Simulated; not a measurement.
Timings for GeSi3H2: HF and r²SCAN

GeSi3H2 has 6 atoms, and is taken here as neutral and with spin multiplicity 1. A run at the r²SCAN-D4/def2-SVP level (96 basis functions) took 1.6 s, on 1 thread of an Intel Xeon 6975P-C (Granite Rapids). Every run below took under ten seconds.

Neighbour distances: Ge–Si 2.62 Å, Si–Si 2.34 to 2.71 Å. No bond of normal length joins GeSi3, H and H, which come within 2.13 Å. Single points, run with an electronic-structure code. Each run used 1 thread of an Intel Xeon 6975P-C (Granite Rapids).

Method     Basis                    Energy (hartree)  HOMO–LUMO gap (eV)  Wall time  Notes
r²SCAN-D4  def2-SVP (96 functions)  −2945.90418       1.25                1.6 s      no search from other starts
HF         STO-3G (47 functions)    −2909.35292       –                   0.36 s

No ratio is drawn from the two times, since the runs differ in settings.

The r²SCAN-D4/def2-SVP run was launched with:
    dft run input.yaml --threads 1 --pin off --max-ram 2610MiB --events-out events.jsonl --progress --plain --runs-dir runs

Each time is the wall time of a single run on a host shared with other jobs, which makes it rough. The program was a development build of December 2026, and later builds may differ in speed. Unless noted, its times include a search for a lower state from other starts. Results belong to these settings; their convergence is not shown here.
